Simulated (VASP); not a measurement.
# What PBE and PBE0 cost for YbSe

The system is a crystal of composition YbSe. A run at the PBE0 level (2 atoms, 5×5×5 k mesh) needed 85 min in VASP, with 1 MPI rank on an AMD EPYC (Zen 3).

Cell: 2 atoms, space group Pm-3m, edges of 3.768 Å, angles of 90°, 26.74 Å³ per atom. Single points, run with VASP 6.6.1. Settings: no spin polarisation.
- PBE (plane waves to 600 eV with PAW (Se, Yb); 6×6×6 mesh): 2.1 min with 1 MPI rank on an Intel Xeon Platinum 8259CL (Cascade Lake); no gap, pressure −4.9 GPa
- PBE0 (plane waves to 520 eV with PAW (Se, Yb); 5×5×5 mesh): 85 min with 1 MPI rank on an AMD EPYC (Zen 3); gap 2.22 eV, pressure −5.4 GPa

No cost ratio is given, since the runs differ in hardware and settings. The time of PBE0 includes a first step with PBE, which took 72 s.

Each step of the PBE0 run was launched with `mpirun -np 1 vasp_std > vasp.out`.

Times are wall-clock times, each measured once on a shared host, where other jobs can slow it. Gaps are read on the k mesh, which can miss the band edges. The results hold for the settings shown, and need not be converged.
